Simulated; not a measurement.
# Ga27P26O: results and run times by method

The system is a supercell of composition Ga27P26O with a charge of +1 per cell. A run at the HSE06 level (54 atoms, 1×1×1 shifted k mesh) needed 13 s, on one NVIDIA H100 GPU and 4 threads of an AMD EPYC 7R13 (Zen 3), building on an earlier run.

Cell: 54 atoms, edges of 11.565 Å, angles of 60°, 20.25 Å³ per atom. Single points with forces, run with an electronic-structure code. Settings: no spin polarisation. Each run used one NVIDIA H100 GPU and 4 threads of an AMD EPYC 7R13 (Zen 3).

| Method | Basis | k mesh | Gap (eV) | Largest force (eV/Å) | Wall time | Notes |
| --- | --- | --- | --- | --- | --- | --- |
| PBE | PAW (an earlier set), 420 eV | 2×2×2 shifted | 0.58 | 0.020 | 5.6 s | started from an earlier run; also populations and analysis of states |
| r²SCAN | PAW (an earlier set), 500 eV | 2×2×2 shifted | 0.83 | 0.035 | 3.9 s |  |
| HSE06 | PAW (an earlier set), 420 eV | 1×1×1 shifted | 1.37 | 0.139 | 13 s | started from an earlier run; also populations and analysis of states |

No ratio to PBE is drawn for r²SCAN or HSE06, since the runs differ in settings. At one k point in this cell, the results of HSE06 may be off.

Times are wall-clock times, each measured once on a host shared with other jobs, which makes it rough. Other jobs may have used the GPU too. The times of the program are those of a development build of December 2026. Gaps lie between the cell's highest filled and lowest empty level on the k mesh. Results belong to these settings; their convergence is not shown here.
